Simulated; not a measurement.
# How long does CCSD(T) take for TiO2?

TiO2 has 3 atoms, and is taken here as neutral and with spin multiplicity 3, which need not be its ground state. A run at the CCSD(T)/def2-TZVPP level (126 basis functions) finished in 14 s, on 4 threads of an Arm Neoverse V1, building on an earlier run.

Neighbour distances: Ti–O 1.82 Å, O–O 1.44 Å. Single points, computed with an electronic-structure code. Settings: unrestricted; no search from other starts. Each run used 4 threads of an Arm Neoverse V1.

| Method | Basis | Energy (hartree) | Correlation energy (hartree) | Wall time | Notes |
| --- | --- | --- | --- | --- | --- |
| PBE-D4 | def2-TZVP (107 functions) | −999.52769 | – | 1.7 s | started from an earlier run |
| r²SCAN-D4 | def2-TZVP (107 functions) | −999.78604 | – | 3.9 s | started from an earlier run |
| HF | STO-3G (28 functions) | −987.39725 | – | 0.25 s |  |
| CAM-B3LYP-D4 | def2-TZVP (107 functions) | −999.85682 | – | 4.7 s | started from an earlier run |
| HSE06-D4 | def2-TZVP (107 functions) | −999.50297 | – | 4.1 s | started from an earlier run |
| LC-ωPBE | def2-TZVP (107 functions) | −999.59330 | – | 4.8 s | started from an earlier run |
| MP2 | def2-TZVP (107 functions) | −998.88805 | −0.78212 | 1.2 s | 7 frozen orbitals; started from an earlier run |
| RPA@PBE | def2-TZVP (107 functions) | −999.24773 | −1.24024 | 2.1 s | 7 frozen orbitals; started from an earlier run |
| CCSD(T) | def2-TZVPP (126 functions) | −998.99125 | −0.87924 | 14 s | 7 frozen orbitals; started from an earlier run |

No ratio to PBE-D4/def2-TZVP is drawn for the higher levels, because of different settings or a start from an earlier run. The T1 diagnostic reaches 0.074, so coupled cluster is less dependable here than usual.

The CCSD(T)/def2-TZVPP run was launched with `dft run in.yaml --threads 4 --pin off --events-out ev --progress --plain --max-ram 3916MiB`.

Each time is the wall time of a single run on a host shared with other jobs, which makes it rough. The times of the program are those of a development build of December 2026. The results hold for the settings shown, and need not be converged.
